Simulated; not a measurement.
The cost of calculations on C3H5ClO

C3H5ClO (SMILES CC(O)=CCl) has 10 atoms, and is taken here as neutral and with spin multiplicity 1. A run at the CCSD(T)/def2-TZVPP level (236 basis functions) needed 36 s, on 4 threads of an Intel Xeon 6975P-C (Granite Rapids). Every run below took under a minute.

Neighbour distances include: C–Cl 1.73 Å, C–O 1.35 Å, C–C 1.33 to 1.48 Å, O–H 0.97 Å. Single points, computed with an electronic-structure code. Hardware for each run: 4 threads of an Intel Xeon 6975P-C (Granite Rapids).

Method     Basis                       Energy (hartree)  Correlation energy (hartree)  HOMO–LUMO gap (eV)  Dipole (D)  Wall time  Notes
BLYP-D4    def2-TZVPP (236 functions)  −652.77539        –                             4.97                –           1.1 s
revPBE-D4  def2-TZVPP (236 functions)  −652.71437        –                             5.00                –           1.6 s
B97M-V     def2-TZVPP (236 functions)  −652.69230        –                             5.56                –           4.4 s
r²SCAN-D4  def2-TZVPP (236 functions)  −652.69459        –                             5.42                1.20        2.5 s      also forces
BHLYP-D4   def2-TZVPP (236 functions)  −652.72422        –                             9.35                –           1.7 s
HSE06-D4   def2-TZVPP (236 functions)  −652.44545        –                             6.38                –           2.3 s
PBE0-D4    def2-TZVPP (236 functions)  −652.46382        –                             7.17                –           1.9 s
PBE-QIDH   def2-TZVPP (236 functions)  −652.34399        –                             –                   –           3.5 s      9 frozen orbitals
MP2        def2-QZVPP (448 functions)  −651.96645        −0.99515                      –                   –           15 s       9 frozen orbitals
RPA@PBE    def2-TZVPP (236 functions)  −652.37883        −1.48385                      –                   –           3.7 s      9 frozen orbitals
CCSD(T)    def2-TZVPP (236 functions)  −651.95420        −1.00456                      –                   –           36 s       9 frozen orbitals

At the same numerical settings on the same kind of machine, PBE-QIDH/def2-TZVPP took about 3.2 times as long as BLYP-D4/def2-TZVPP, RPA@PBE/def2-TZVPP about 3.3 times and CCSD(T)/def2-TZVPP about 32 times. No ratio to BLYP-D4/def2-TZVPP is drawn for r²SCAN-D4/def2-TZVPP or MP2/def2-QZVPP, since the runs differ in settings.

Times are wall-clock times, each measured once on a shared host, where other jobs can slow it. The times of the program are those of a development build of December 2026. Unless noted, its times include a search for a lower state from other starts. The results hold for the settings shown, and need not be converged.
